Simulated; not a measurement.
Timings for C3H4N2S: r²SCAN, CCSD(T) and more

C3H4N2S (SMILES Sc1cn[nH]c1) has 10 atoms, and is taken here as neutral and with spin multiplicity 1. A run at the CCSD(T)/def2-SVP level (108 basis functions) needed 12 s, on 2 threads of an Intel Xeon at 2.7 GHz.

Neighbour distances include: C–S 1.76 Å, N–N 1.33 Å, C–N 1.32 to 1.35 Å, C–C 1.39 to 1.42 Å. Single points, run with an electronic-structure code. Hardware for each run: 2 threads of an Intel Xeon at 2.7 GHz.

Method   Basis                       Energy (hartree)  Correlation energy (hartree)  Wall time  Notes
MP2      def2-TZVPP (253 functions)  −623.47608        −1.05439                      8.1 s      10 frozen orbitals
CCSD(T)  def2-SVP (108 functions)    −622.94903        −0.92076                      12 s       10 frozen orbitals

No cost ratio is given, since the runs differ in settings.

Another geometry was used too. Neighbour distances include: C–S 1.76 Å, N–N 1.33 Å, C–N 1.32 to 1.35 Å, C–C 1.38 to 1.41 Å. Single point, run with an electronic-structure code. Settings: def2-SVP (108 functions); no search from other starts. r²SCAN-D4 took 2.4 s on 2 threads of an Intel Xeon at 2.7 GHz. Result: energy −623.94850 hartree.

The CCSD(T)/def2-SVP run was launched with:
    dft run input.yaml --threads 2 --pin off --max-ram 4350MiB --events-out events.jsonl --progress --plain --runs-dir runs

Each time is the wall time of a single run on a host shared with other jobs, which makes it rough. The program was a development build of December 2026, and later builds may differ in speed. Unless noted, its times include a search for a lower state from other starts. The results hold for the settings shown, and need not be converged.
